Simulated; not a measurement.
# How long does r²SCAN take for SiH3TeOCl?

SiH3TeOCl (SMILES O=[SiH-](Cl)[TeH2+]) has 7 atoms, and is taken here as neutral and with spin multiplicity 1. A run at the r²SCAN-D4/def2-SVP level (91 basis functions) finished in 8.1 s, on 1 thread of an Intel Xeon at 2.5 GHz (Skylake/Cascade Lake). Every run below took under ten seconds.

Neighbour distances include: Si–Te 2.88 Å, Si–Cl 2.04 Å, Si–O 1.51 Å, Te–H 1.63 Å. Single points, run with an electronic-structure code. Each one ran with 1 thread of an Intel Xeon at 2.5 GHz (Skylake/Cascade Lake).

| Method | Basis | Energy (hartree) | HOMO–LUMO gap (eV) | Wall time | Notes |
| --- | --- | --- | --- | --- | --- |
| r²SCAN-D4 | def2-SVP (91 functions) | −1094.48577 | 4.11 | 8.1 s | no search from other starts; core potential |
| HF | STO-3G (53 functions) | −7362.84317 | – | 2.5 s |  |

No cost ratio is given, since the runs differ in settings. A busy host probably lengthened the run of r²SCAN-D4/def2-SVP.

The r²SCAN-D4/def2-SVP run was launched with `dft run input.yaml --threads 1 --pin off --max-ram 2610MiB --events-out events.jsonl --progress --plain --runs-dir runs`.

Each time is the wall time of a single run on a host shared with other jobs, which makes it rough. The times of the program are those of a development build of December 2026. Unless noted, its times include a search for a lower state from other starts. The results hold for the settings shown, and need not be converged.
